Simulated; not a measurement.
# How long does HSE06 take for Al32SiN31?

The system is a supercell of composition Al32SiN31. A run at the HSE06 level (64 atoms, 1×1×1 shifted k mesh) took 13 s, on one NVIDIA GB200 GPU and 8 threads of an Arm Neoverse V2. Every run below took under a minute.

Cell: 64 atoms, edges of 8.755 Å, angles of 90°, 10.49 Å³ per atom. Single points with forces, populations and analysis of states, computed with an electronic-structure code. Settings: a 1×1×1 shifted k mesh; spin-polarised; symmetry off.
- LDA (plane waves to 420 eV with PAW): 4.7 s on one NVIDIA H100 GPU and 2 threads of an AMD EPYC 7R13 (Zen 3); gap 0.23 eV, largest force 0.104 eV/Å, net moment 1.00 μB
- PBE (plane waves to 420 eV with PAW): 5.4 s on one NVIDIA H100 GPU and 2 threads of an AMD EPYC 7R13 (Zen 3); gap 0.40 eV, largest force 0.102 eV/Å, net moment 1.00 μB
- r²SCAN (plane waves to 500 eV with PAW): 9.8 s on one NVIDIA H100 GPU and 2 threads of an AMD EPYC 7R13 (Zen 3); gap 0.77 eV, largest force 0.164 eV/Å, net moment 1.00 μB
- HSE06 (plane waves to 420 eV with PAW): 13 s on one NVIDIA GB200 GPU and 8 threads of an Arm Neoverse V2; gap 1.32 eV, largest force 0.106 eV/Å, net moment 1.00 μB
- PBE0 (plane waves to 420 eV with PAW): 32 s on one NVIDIA H100 GPU and 2 threads of an AMD EPYC 7R13 (Zen 3); gap 2.07 eV, largest force 0.110 eV/Å, net moment 1.00 μB

No ratio to PBE is drawn for r²SCAN, HSE06 or PBE0, because of different hardware or settings or searches for a lower state. The gap is 0.92 eV wider with HSE06 than with PBE.

The HSE06 run was launched with `dft run in.yaml --threads 8 --pin off --max-ram 118750MiB --runs-dir r --events-out ev --progress --plain --backend cuda --devices 0, --max-vram 170GiB`.

Times are wall-clock times, each measured once on a host shared with other jobs, which makes it rough. Other jobs may have used the GPU too. The times of the program are those of a development build of December 2026. With spin, its times can include a search for a lower state. Gaps lie between the cell's highest filled and lowest empty level on the k mesh. The 1×1×1 mesh is coarse, and a denser one would cost more. Results belong to these settings; their convergence is not shown here.
